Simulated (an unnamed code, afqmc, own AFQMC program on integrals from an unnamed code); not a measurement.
# CHAl at 16 levels of theory: results, times and hardware

CHAl has 3 atoms, and is taken here as neutral and with spin multiplicity 3, which need not be its ground state. A run at the CCSD(T)/def2-QZVPP level (157 basis functions) needed 18 s in the unnamed code, on one NVIDIA H100 GPU and 2 threads of an AMD EPYC 7R13 (Zen 3).

Neighbour distances: Al–C 1.92 Å, Al–H 1.59 Å. Single points, computed with the unnamed code.

| Method | Basis | Energy (hartree) | Correlation energy (hartree) | Wall time | Hardware | Notes |
| --- | --- | --- | --- | --- | --- | --- |
| PBE | cc-pVDZ (37 functions) | −280.72328 | – | 1.4 s | 1 thread, Arm Neoverse V2 | unrestricted |
| revPBE | cc-pVDZ (37 functions) | −280.85775 | – | 1.2 s | 1 thread, Arm Neoverse V2 | unrestricted |
| r²SCAN | cc-pVDZ (37 functions) | −280.86007 | – | 4.1 s | 1 thread, Arm Neoverse V2 | unrestricted |
| HF | cc-pVDZ (37 functions) | −280.17259 | – | 1.0 s | 1 thread, Arm Neoverse V2 | unrestricted |
| B3LYP | cc-pVDZ (37 functions) | −280.93418 | – | 0.93 s | 1 thread, Arm Neoverse V2 | unrestricted |
| PBE0 | cc-pVDZ (37 functions) | −280.74566 | – | 0.99 s | 1 thread, Arm Neoverse V2 | unrestricted |
| ωB97M-V | cc-pVDZ (37 functions) | −280.87585 | – | 4.4 s | 1 thread, Arm Neoverse V2 | unrestricted |
| B2PLYP | cc-pVDZ (37 functions) | −280.74853 | – | 1.4 s | 1 thread, Arm Neoverse V2 | 6 frozen orbitals; unrestricted |
| MP2 | def2-SVP (37 functions) | −280.19519 | −0.14590 | 0.72 s | 1 thread, Intel Xeon Platinum 8488C (Sapphire Rapids) | 6 frozen orbitals; restricted open-shell |
| RPA@PBE | cc-pVDZ (37 functions) | −280.45554 | −0.30360 | 1.9 s | 1 thread, Arm Neoverse V2 | 6 frozen orbitals; unrestricted |
| MRCISD+Q(2,6) | 6-31G* (36 functions) | −280.32056 | – | 1.6 s | 1 thread, Intel Xeon Platinum 8488C (Sapphire Rapids) | frozen core; restricted open-shell |
| CCSD(T) | cc-pVDZ (37 functions) | −280.35582 | −0.18323 | 3.7 s | 1 thread, Arm Neoverse V2 | 6 frozen orbitals; unrestricted |
| CCSD(T) | def2-QZVPP (157 functions) | −280.42188 | −0.22443 | 18 s | 1 × NVIDIA H100 + 2 threads, AMD EPYC 7R13 (Zen 3) | 6 frozen orbitals; unrestricted |
| CCSDT(Q) | cc-pVDZ (37 functions) | −280.35873 | −0.18614 | 10 s | 1 thread, Arm Neoverse V2 | 6 frozen orbitals; unrestricted |
| CCSDTQ | 6-31G (24 functions) | −280.24268 | −0.12347 | 26 s | 1 thread, Intel Xeon Platinum 8488C (Sapphire Rapids) | 6 frozen orbitals; unrestricted |
| full CI | 6-31G (24 functions) | −280.24270 | – | 16 s | 1 thread, Intel Xeon Platinum 8488C (Sapphire Rapids) | 6 frozen orbitals; restricted open-shell |

No ratio to PBE/cc-pVDZ is drawn for the higher levels, because of different hardware or settings or searches for a lower state. Some correlated runs don't start from the lowest Hartree–Fock determinant. CCSDT(Q)/cc-pVDZ lies 2.91 millihartree below CCSD(T)/cc-pVDZ. The T1 diagnostic reaches 0.066, so coupled cluster is less dependable here than usual.

Another geometry was used too. Neighbour distances: Al–C 1.92 Å, Al–H 1.60 Å. The geometry need not be a minimum. Single points, run with afqmc (an in-house AFQMC program). Settings: unrestricted; 8 correlated electrons; integrals made beforehand.

| Method | Basis | Energy (hartree) | Hardware | Notes |
| --- | --- | --- | --- | --- |
| AFQMC/HF | 6-31G (24 functions) | −280.23799 | 1 × NVIDIA H100 + 2 threads, AMD EPYC 7R13 (Zen 3) | phaseless, with the HF trial state; statistical error 0.84 millihartree |
| AFQMC/HF | cc-pVDZ (37 functions) | −280.35581 | 1 thread, Arm Neoverse V2 | phaseless, with the HF trial state; statistical error 2.03 millihartree |

The geometry is the same as just above. Single points, computed with the unnamed code. Settings: cc-pVDZ (37 functions).

| Method | Energy (hartree) | Correlation energy (hartree) | Wall time | Hardware | Notes |
| --- | --- | --- | --- | --- | --- |
| PBE | −280.72326 | – | 1.3 s | 1 thread, AMD EPYC 7R13 (Zen 3) | unrestricted |
| CCSDTQ | −280.35849 | −0.18592 | 22 s | 1 × NVIDIA H100 + 2 threads, AMD EPYC 7R13 (Zen 3) | 6 frozen orbitals; unrestricted |
| full CI | −280.35851 | – | 72 s | 1 × NVIDIA H100 + 2 threads, AMD EPYC 7R13 (Zen 3) | 6 frozen orbitals; restricted open-shell |

No ratio to PBE is drawn for CCSDTQ or full CI, since the runs differ in hardware or settings.

The CCSD(T)/def2-QZVPP run was launched with `dft run in.yaml --threads 2 --pin off --events-out ev --progress --plain --max-ram 23808MiB --backend cuda --devices 0, --max-vram 18GiB`.

Times are wall-clock times, each measured once on a host shared with other jobs, which makes it rough. Other jobs may have used the GPU too. The unnamed code was a development build of December 2026, and later builds may differ in speed. Unless noted, its times include a search for a lower state from other starts. The results hold for the settings shown, and need not be converged.
